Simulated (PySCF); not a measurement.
# How long does PBE0 take for C6H13F?

C6H13F (SMILES CC(C)CCCF) has 20 atoms, and is taken here as neutral and with spin multiplicity 1. An NMR calculation at the PBE0/pcSseg-1 level (184 basis functions) finished in 24 s in PySCF, on 1 thread of an Arm Neoverse V1. Every run below took under a minute.

Neighbour distances: C–F 1.38 Å, C–C 1.52 to 1.53 Å, C–H 1.09 to 1.10 Å. NMR calculations, computed with PySCF 2.14.0 (with in-house routines). Settings: density fitting. Each one ran with 1 thread of an Arm Neoverse V1.
- BLYP (6-31G*, 124 functions; continuum solvent, chloroform): 14 s; mean C shielding 149.0 ppm, mean H shielding 30.54 ppm, HOMO–LUMO gap 8.64 eV
- PBE0 (pcSseg-1, 184 functions; also field gradients): 24 s; mean C shielding 146.4 ppm, mean H shielding 29.99 ppm, HOMO–LUMO gap 10.26 eV

No ratio is drawn from the two times, since the runs differ in settings.

Each time is the wall time of a single run on a host shared with other jobs, which makes it rough. The results hold for the settings shown, and need not be converged.
